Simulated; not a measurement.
# Timings for HfTe2: PBE, CCSD(T) and more

HfTe2 has 3 atoms, and is taken here with a charge of +1 and with spin multiplicity 2. A run at the CCSD(T)/def2-TZVP level (140 basis functions) took 53 s, on 4 threads of an Arm Neoverse V2, building on an earlier run.

Neighbour distances: Hf–Te 2.57 Å. Single points, computed with an electronic-structure code. Settings: unrestricted; no search from other starts; core potential. Hardware for each run: 4 threads of an Arm Neoverse V2.

| Method | Basis | Energy (hartree) | Correlation energy (hartree) | Wall time | Notes |
| --- | --- | --- | --- | --- | --- |
| PBE-D4 | def2-TZVP (140 functions) | −583.86658 | – | 2.4 s | started from an earlier run |
| revPBE-D4 | def2-TZVP (140 functions) | −584.00396 | – | 2.3 s | started from an earlier run |
| r²SCAN-D4 | def2-TZVP (140 functions) | −584.07579 | – | 6.5 s | started from an earlier run; also forces |
| HF | def2-TZVP (140 functions) | −581.27590 | – | 4.5 s | started from an earlier run |
| BHLYP-D4 | def2-TZVP (140 functions) | −583.62359 | – | 4.6 s | started from an earlier run |
| HSE06-D4 | def2-TZVP (140 functions) | −583.85150 | – | 3.5 s | started from an earlier run |
| PBE0-D4 | def2-TZVP (140 functions) | −583.85432 | – | 3.3 s | started from an earlier run |
| B2GP-PLYP | def2-mTZVP (108 functions) | −582.98045 | – | 5.5 s | 8 frozen orbitals |
| RPA@PBE | def2-TZVP (140 functions) | −582.73520 | −1.51950 | 5.0 s | 8 frozen orbitals; started from an earlier run |
| CCSD(T) | def2-TZVP (140 functions) | −582.41909 | −1.14316 | 53 s | 8 frozen orbitals; started from an earlier run |

No ratio to PBE-D4/def2-TZVP is drawn for the higher levels, because of different settings or a start from an earlier run. ⟨S²⟩ of the unrestricted determinant reaches 1.39, against 0.75 for a pure spin state.

The CCSD(T)/def2-TZVP run was launched with `dft run in.yaml --threads 4 --pin off --events-out ev --progress --plain --max-ram 3916MiB`.

Times are wall-clock times, each measured once on a host shared with other jobs, which makes it rough. The times of the program are those of a development build of December 2026. The results hold for the settings shown, and need not be converged.
